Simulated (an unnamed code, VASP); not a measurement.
ZrO2: results and run times by method

The system is a crystal of composition ZrO2.

Cell: 3 atoms, space group Fm-3m, edges of 3.599 Å, angles of 60°, 10.99 Å³ per atom. Single points, computed with the unnamed code. Settings: no spin polarisation.

Method       Basis                                k mesh  Gap (eV)  Pressure (GPa)  Correlation energy (eV/atom)  Wall time  Hardware                                            Notes
PBE          PAW, 420 eV                          6×6×6   3.36      3.8             –                             0.29 s     4 threads, Arm Neoverse V2                          also forces, stress and fields on a grid
r²SCAN       PAW, 500 eV                          6×6×6   3.89      0.0             –                             1.3 s      4 threads, Arm Neoverse N1                          also forces, stress and fields on a grid
HF           PAW, 420 eV                          6×6×6   13.90     2.1             –                             37 s       2 threads, Arm Neoverse V2                          also forces, stress and bands on a path
HSE06        PAW, 420 eV                          6×6×6   4.98      −3.0            –                             35 s       2 threads, Arm Neoverse V2                          also forces, stress and bands on a path
PBE0         PAW, 420 eV                          6×6×6   5.73      −2.9            –                             34 s       2 threads, Arm Neoverse V2                          also forces, stress and bands on a path
RPA@PBE      norm-conserving potentials, 1240 eV  4×4×4   –         –               −14.257                       72 s       1 × NVIDIA H100 + 2 threads, AMD EPYC 7R13 (Zen 3)  response to 263 eV, extrapolated
G₀W₀@PBE     PAW, 420 eV                          6×6×6   4.92      –               –                             96 s       1 × NVIDIA H100 + 2 threads, AMD EPYC 7R13 (Zen 3)  448 empty bands; screening to 300 eV; contour deformation
G₀W₀@PBE0    PAW, 420 eV                          6×6×6   5.68      –               –                             2.2 min    1 × NVIDIA H100 + 2 threads, AMD EPYC 7R13 (Zen 3)  244 empty bands; screening to 220 eV; contour deformation
G₀W₀@r²SCAN  PAW, 500 eV                          6×6×6   5.00      –               –                             34 s       1 × NVIDIA H100 + 2 threads, AMD EPYC 7R13 (Zen 3)  244 empty bands; screening to 220 eV; contour deformation

At the same numerical settings on the same kind of machine, PBE0 took about as long as HF. No ratio to HF is drawn for some of the others, since the runs differ in hardware and settings. The gap is 1.62 eV wider with HSE06 than with PBE. The 4.92 eV of G₀W₀@PBE is a quasiparticle gap; its starting point has 3.36 eV.

Cell: 3 atoms, space group Fm-3m, edges of 3.599 Å, angles of 60°, 10.99 Å³ per atom. Single points, computed with VASP 6.6.1. Settings: no spin polarisation.

Method        Basis                         k mesh  Gap (eV)  Lowest direct exciton (eV)  Pressure (GPa)  Hardware                                                 Notes
PBE           PAW (O_GW, Zr_sv_GW), 500 eV  5×5×5   3.55      –                           –               1 MPI rank, Intel Xeon 6975P-C (Granite Rapids)
r²SCAN        PAW (O, Zr_sv), 580 eV        8×8×8   3.87      –                           0.0             1 MPI rank, Intel Xeon Platinum 8488C (Sapphire Rapids)
HF            PAW (O, Zr_sv), 520 eV        5×5×5   14.17     –                           2.6             1 MPI rank, Intel Xeon 6975P-C (Granite Rapids)
PBE0          PAW (O, Zr_sv), 520 eV        5×5×5   5.94      –                           −2.6            1 MPI rank, Intel Xeon Platinum 8375C (Ice Lake)
G₀W₀@PBE      PAW (O_GW, Zr_sv_GW), 500 eV  5×5×5   4.93      –                           –               1 MPI rank, Intel Xeon 6975P-C (Granite Rapids)          55 bands; screening to 100 eV; PRECFOCK = Fast
G₀W₀+BSE@LDA  PAW (O_GW, Zr_sv_GW), 450 eV  4×4×4   4.69      4.48                        –               1 MPI rank, Intel Xeon Platinum 8375C (Ice Lake)         122 bands; screening to 100 eV; BSE over 3 filled and 6 empty bands; PRECFOCK = Fast in GW

The 4.93 eV of G₀W₀@PBE is a quasiparticle gap; its starting point has 3.55 eV. The exciton of G₀W₀+BSE@LDA is to be compared with that run's direct quasiparticle gap of 5.06 eV.

The starting cell is the same as just above. Relaxations of cell and atoms, run with the unnamed code. Settings: no spin polarisation.

Method        Basis        k mesh  Relaxed volume (Å³/atom)  Gap (eV)  Wall time  Hardware
PBEsol-D4     PAW, 420 eV  9×9×9   10.73                     3.40      5.1 s      2 threads, Arm Neoverse V1
r²SCAN+rVV10  PAW, 500 eV  9×9×9   10.92                     3.95      8.9 s      2 threads, Arm Neoverse V1
HSE06         PAW, 420 eV  6×6×6   10.86                     5.02      80 s       1 × NVIDIA H100 + 2 threads, AMD EPYC 7R13 (Zen 3)

No ratio to PBEsol-D4 is drawn for r²SCAN+rVV10 or HSE06, since the runs differ in hardware or settings.

Each step of the G₀W₀+BSE@LDA run was launched with:
    mpirun -np 1 vasp_std > vasp.out

Each time is the wall time of a single run on a host shared with other jobs, which makes it rough. Other jobs may have used the GPU too. The unnamed code was a development build of December 2026, and later builds may differ in speed. Gaps are read on the k mesh, which can miss the band edges. Results belong to these settings; their convergence is not shown here.
